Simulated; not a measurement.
# The cost of calculations on LiSiNH2Te

LiSiNH2Te has 6 atoms, and is taken here as neutral and with spin multiplicity 1. A run at the r²SCAN-D4/def2-SVP level (77 basis functions) took 2.3 s, on 1 thread of an Arm Neoverse V2. Every run below took under ten seconds.

Neighbour distances include: Si–Te 2.48 Å, N–Te 2.18 Å, Li–Te 2.69 Å, Si–N 1.71 Å. Single points, computed with an electronic-structure code. Hardware for each run: 1 thread of an Arm Neoverse V2.
- r²SCAN-D4 (def2-SVP, 77 functions; no search from other starts; core potential): 2.3 s; energy −620.82935 hartree
- HF (STO-3G, 48 functions): 0.46 s; energy −6894.98221 hartree

No ratio is drawn from the two times, since the runs differ in settings.

The r²SCAN-D4/def2-SVP run was launched with `dft run input.yaml --threads 1 --pin off --max-ram 2610MiB --events-out events.jsonl --progress --plain --runs-dir runs`.

Times are wall-clock times, each measured once on a host shared with other jobs, which makes it rough. The times of the program are those of a development build of December 2026. Unless noted, its times include a search for a lower state from other starts. Results belong to these settings; their convergence is not shown here.
